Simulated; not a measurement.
# Rb4 at 8 levels of theory: results, times and hardware

Rb4 has 4 atoms, and is taken here with a charge of −1 and with spin multiplicity 4, which need not be its ground state. A run at the CCSD(T)/def2-TZVPD level (132 basis functions) needed 1.9 min, on 4 threads of an Arm Neoverse V1, building on an earlier run. Every run below took under five minutes.

Neighbour distances: Rb–Rb 4.84 to 5.05 Å. Single points, computed with an electronic-structure code. Settings: def2-TZVPD (132 functions); unrestricted; no search from other starts; core potential; started from an earlier run. Hardware for each run: 4 threads of an Arm Neoverse V1.

| Method | Energy (hartree) | Correlation energy (hartree) | Wall time | Notes |
| --- | --- | --- | --- | --- |
| PBE | −96.39573 | – | 4.2 s |  |
| r²SCAN | −96.44363 | – | 19 s |  |
| HF | −95.22943 | – | 2.8 s |  |
| B3LYP | −96.44709 | – | 6.0 s |  |
| HSE06 | −96.38564 | – | 5.5 s |  |
| PBE0 | −96.38930 | – | 5.0 s |  |
| RPA@PBE | −95.75189 | −0.54453 | 6.0 s | no frozen orbitals |
| CCSD(T) | −95.57611 | −0.34667 | 1.9 min | no frozen orbitals |

No ratio to PBE is drawn for the higher levels, because of different settings or a start from an earlier run. The highest filled level lies above zero in at least one run, where the extra charge is then held only by the finite basis. ⟨S²⟩ of the unrestricted determinant reaches 4.17, against 3.75 for a pure spin state. The T1 diagnostic reaches 0.055, so coupled cluster is less dependable here than usual.

The CCSD(T) run was launched with `dft run in.yaml --threads 4 --pin off --events-out ev --progress --plain --max-ram 3916MiB`.

Times are wall-clock times, each measured once on a shared host, where other jobs can slow it. The program was a development build of December 2026, and later builds may differ in speed. Results belong to these settings; their convergence is not shown here.
